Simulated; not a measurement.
# AlSi47C47 at 3 levels of theory: results, times and hardware

The system is a supercell of composition AlSi47C47 with a charge of −1 per cell. A run at the HSE06 level (95 atoms, 1×1×1 shifted k mesh) needed 76 s, on 8 threads of an Intel Xeon 6975P-C (Granite Rapids), building on an earlier run. Every run below took under five minutes.

Cell: 95 atoms, edges of 10.718, 10.718 and 10.129 Å, angles of 90°, 90° and 120°, 10.61 Å³ per atom. Single points with forces, run with an electronic-structure code. Settings: no spin polarisation. Each one ran with 8 threads of an Intel Xeon 6975P-C (Granite Rapids).

| Method | Basis | k mesh | Gap (eV) | Largest force (eV/Å) | Wall time | Notes |
| --- | --- | --- | --- | --- | --- | --- |
| PBE | PAW (an earlier set), 420 eV | 2×2×2 shifted | 0.86 | 0.166 | 19 s | started from an earlier run; also populations and analysis of states |
| r²SCAN | PAW (an earlier set), 500 eV | 1×1×1 shifted | 1.09 | 0.211 | 8.0 s |  |
| HSE06 | PAW (an earlier set), 420 eV | 1×1×1 shifted | 1.57 | 0.253 | 76 s | started from an earlier run; also populations and analysis of states |

No ratio to PBE is drawn for r²SCAN or HSE06, since the runs differ in settings.

The HSE06 run was launched with `dft run input.yaml --threads 8 --pin off --max-ram 19783MiB --backend cpu --events-out ev --progress --plain --runs-dir out`.

Times are wall-clock times, each measured once on a host shared with other jobs, which makes it rough. The program was a development build of December 2026, and later builds may differ in speed. Gaps lie between the cell's highest filled and lowest empty level on the k mesh. The results hold for the settings shown, and need not be converged.
